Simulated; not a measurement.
# CH5FO2Zn at 2 levels of theory: results, times and hardware

CH5FO2Zn has 10 atoms, and is taken here as neutral and with spin multiplicity 1. A geometry optimisation at the B3LYP-D4/def2-SVP level (112 basis functions) needed 47 s, on 2 threads of an Arm Neoverse V1. Every run below took under a minute.

Neighbour distances at the start include: Zn–F 1.78 Å, Zn–O 1.77 Å, C–O 1.41 Å, O–H 0.97 Å. No bond of normal length joins ZnHOF and CH4O, which come within 2.17 Å. Geometry optimisation, computed with an electronic-structure code. Settings: def2-SVP (112 functions). B3LYP-D4 took 47 s on 2 threads of an Arm Neoverse V1. Result: energy −2070.41849 hartree, dipole 1.88 D.

Neighbour distances at the start include: Zn–F 1.77 Å, Zn–O 1.76 Å, C–O 1.40 Å, O–H 0.96 to 0.97 Å. No bond of normal length joins ZnHOF and CH4O, which come within 2.17 Å. Geometry optimisation, run with an electronic-structure code. Settings: def2-SVP (112 functions); unrestricted. PBE0 took 57 s on 4 threads of an Arm Neoverse N1. Result: energy −2069.80789 hartree, dipole 4.12 D.

The B3LYP-D4 run was launched with `dft run input.yaml --threads 2 --pin off --max-ram 3072MiB --backend cpu --events-out ev --progress --plain --runs-dir out`.

Each time is the wall time of a single run on a shared host, where other jobs can slow it. The program was a development build of December 2026, and later builds may differ in speed. Unless noted, its times include a search for a lower state from other starts. The results hold for the settings shown, and need not be converged.
